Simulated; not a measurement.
# What PBE and PBE0 cost for C10H24GeO

C10H24GeO has 36 atoms, and is taken here as neutral and with spin multiplicity 3, which need not be its ground state. A run at the PBE0-D4/def2-SVP level (306 basis functions) needed 46 s, on 4 threads of an Arm Neoverse V1. Every run below took under a minute.

Neighbour distances include: Ge–O 1.80 Å, Ge–C 1.96 to 1.97 Å, C–O 1.43 Å, C–C 1.53 Å. Single points, run with an electronic-structure code. Settings: def2-SVP (306 functions); unrestricted; no search from other starts. Each run used 4 threads of an Arm Neoverse V1.

| Method | Energy (hartree) | Wall time | Notes |
| --- | --- | --- | --- |
| PBE-D4 | −2546.02075 | 22 s | started from an earlier run |
| r²SCAN-D4 | −2546.65688 | 41 s | started from an earlier run |
| PBE0-D4 | −2546.14008 | 46 s |  |

No ratio to PBE-D4 is drawn for r²SCAN-D4 or PBE0-D4, because of different settings or a start from an earlier run.

The PBE0-D4 run was launched with `dft run in.yaml --threads 4 --pin off --events-out ev --progress --plain --max-ram 6963MiB`.

Each time is the wall time of a single run on a shared host, where other jobs can slow it. The program was a development build of December 2026, and later builds may differ in speed. Results belong to these settings; their convergence is not shown here.
